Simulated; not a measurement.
What PBE and r²SCAN cost for OsO2

The system is a crystal of composition OsO2. A run at the r²SCAN level (12 atoms, 7×7×7 k mesh) took 1.8 min, on 1 thread of an Intel Xeon Platinum 8259CL (Cascade Lake). Every run below took under five minutes.

Cell: 12 atoms, space group Pa-3, edges of 4.896 Å, angles of 90°, 9.78 Å³ per atom. Single points with forces, stress and populations, run with an electronic-structure code. Settings: spin-polarised.

Method  Basis        k mesh  Gap (eV)  Pressure (GPa)  Largest force (eV/Å)  Wall time  Hardware                                             Notes
PBE     PAW, 420 eV  4×4×4   none      3.6             0.024                 9.6 s      1 thread, Intel Xeon 6975P-C (Granite Rapids)
r²SCAN  PAW, 500 eV  7×7×7   none      −3.6            0.055                 1.8 min    1 thread, Intel Xeon Platinum 8259CL (Cascade Lake)  also field gradients

No ratio is drawn from the two times, since the runs differ in hardware and settings.

The r²SCAN run was launched with:
    dft run input.yaml --threads 1 --pin off --max-ram 3072MiB --backend cpu --events-out ev --progress --plain --runs-dir out

Each time is the wall time of a single run on a shared host, where other jobs can slow it. The times of the program are those of a development build of December 2026. With spin, its times can include a search for a lower state. Some runs may not have reached the lowest state. Results belong to these settings; their convergence is not shown here.
